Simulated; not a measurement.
# What LDA and CCSD(T) cost for CH5ClFNOZr

CH5ClFNOZr (SMILES C[NH][Zr]([OH])([F])[Cl]) has 11 atoms, and is taken here as neutral and with spin multiplicity 1. A run at the CCSD(T)/def2-TZVPP level (292 basis functions) took 7.0 s, on one NVIDIA H100 GPU and 2 threads of an AMD EPYC 7R13 (Zen 3). Every run below took under ten seconds.

Neighbour distances include: Zr–Cl 2.38 Å, Zr–F 1.91 Å, Zr–O 1.91 Å, Zr–N 2.01 Å. Single points, computed with an electronic-structure code. Settings: core potential. Each one ran with one NVIDIA H100 GPU and 2 threads of an AMD EPYC 7R13 (Zen 3).

| Method | Basis | Energy (hartree) | Correlation energy (hartree) | HOMO–LUMO gap (eV) | Dipole (D) | Wall time | Notes |
| --- | --- | --- | --- | --- | --- | --- | --- |
| LDA | def2-TZVPP (292 functions) | −775.00734 | – | 4.17 | – | 8.0 s |  |
| BLYP-D4 | def2-TZVPP (292 functions) | −778.53563 | – | 4.24 | – | 5.5 s |  |
| B97M-V | def2-TZVPP (292 functions) | −778.42615 | – | 4.81 | – | 7.0 s |  |
| r²SCAN-D4 | def2-TZVPP (292 functions) | −778.46884 | – | 4.71 | 3.33 | 5.5 s | also forces |
| HSE06-D4 | def2-TZVPP (292 functions) | −778.13279 | – | 5.70 | – | 3.6 s |  |
| PBE0-D4 | def2-TZVPP (292 functions) | −778.15472 | – | 6.48 | – | 3.0 s |  |
| ωB97X-V | def2-TZVPP (292 functions) | −778.41242 | – | 10.81 | – | 4.6 s |  |
| B2PLYP | def2-TZVPP (292 functions) | −778.20969 | – | – | – | 5.5 s | 9 frozen orbitals |
| MP2 | def2-QZVPP (529 functions) | −777.56535 | −1.56215 | – | – | 4.9 s | 9 frozen orbitals |
| RPA@PBE | def2-TZVPP (292 functions) | −778.07707 | −2.19614 | – | – | 5.5 s | 9 frozen orbitals |
| CCSD(T) | def2-TZVPP (292 functions) | −777.47874 | −1.50543 | – | – | 7.0 s | 9 frozen orbitals |

No ratio to LDA/def2-TZVPP is drawn for the higher levels, because of different settings or a GPU on a shared host. A busy host probably lengthened the runs of LDA/def2-TZVPP, BLYP-D4/def2-TZVPP and B97M-V/def2-TZVPP.

The CCSD(T)/def2-TZVPP run was launched with `dft run in.yaml --threads 2 --pin off --events-out ev --progress --plain --max-ram 32768MiB --backend cuda --devices 0, --max-vram 18GiB`.

Times are wall-clock times, each measured once on a shared host, where other jobs can slow it. Other jobs may have used the GPU too. The program was a development build of December 2026, and later builds may differ in speed. Unless noted, its times include a search for a lower state from other starts. The results hold for the settings shown, and need not be converged.
